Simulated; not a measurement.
How long does PBE0 take for C4H12NbO4?

C4H12NbO4 has 21 atoms, and is taken here with a charge of +1 and with spin multiplicity 1. A run at the PBE0-D4/def2-TZVP level (360 basis functions) finished in 11 s, on 4 threads of an Arm Neoverse V2. Every run below took under a minute.

Neighbour distances: Nb–O 1.91 Å, C–O 1.40 Å, C–H 1.11 to 1.12 Å. Single points, computed with an electronic-structure code. Settings: def2-TZVP (360 functions); no search from other starts; core potential. Each run used 4 threads of an Arm Neoverse V2.

Method     Energy (hartree)  HOMO–LUMO gap (eV)  Wall time  Notes
PBE-D4     −517.13146        2.30                5.5 s      started from an earlier run
revPBE-D4  −517.57805        2.35                5.5 s      started from an earlier run
PBE0-D4    −517.08633        4.49                11 s

No ratio to PBE-D4 is drawn for PBE0-D4, since the runs differ in settings.

The PBE0-D4 run was launched with:
    dft run in.yaml --threads 4 --pin off --events-out ev --progress --plain --max-ram 6963MiB

Times are wall-clock times, each measured once on a host shared with other jobs, which makes it rough. The times of the program are those of a development build of December 2026. Results belong to these settings; their convergence is not shown here.
